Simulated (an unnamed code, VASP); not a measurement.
# Timings for ZnSnAs2: PBE, HSE06 and more

The system is a crystal of composition ZnSnAs2. A relaxation of cell and atoms at the HSE06 level (4 atoms, 6×6×2 k mesh) finished in 97 min in VASP, with 4 MPI ranks on an Intel Xeon Platinum 8488C (Sapphire Rapids).

Cell: 4 atoms, space group P3m1, edges of 4.142, 4.142 and 6.832 Å, angles of 90°, 90° and 120°, 25.37 Å³ per atom. Single points with forces, stress and bands on a path, run with the unnamed code. Settings: a 12×12×4 k mesh; no spin polarisation. Hardware for each run: 2 threads of an Arm Neoverse V1.
- PBE (plane waves to 420 eV with PAW): no gap, pressure 2.1 GPa, largest force 0.193 eV/Å
- r²SCAN (plane waves to 500 eV with PAW): no gap, pressure 0.0 GPa, largest force 0.030 eV/Å

The starting cell is the same as above. Relaxation of cell and atoms, run with VASP 6.6.1. Settings: plane waves to 500 eV with PAW (As, Sn_d, Zn); a 6×6×2 k mesh; no spin polarisation. HSE06 took 97 min with 4 MPI ranks on an Intel Xeon Platinum 8488C (Sapphire Rapids). Result: relaxed volume 25.55 Å³/atom, no gap.

The time of HSE06 includes a first relaxation with PBE, which took 93 s.

Each step of the HSE06 run was launched with `mpirun -np 4 vasp_std > vasp.out`.

Each time is the wall time of a single run on a shared host, where other jobs can slow it. The unnamed code was a development build of December 2026. The 6×6×2 mesh is coarse, and a denser one would cost more. The results hold for the settings shown, and need not be converged.
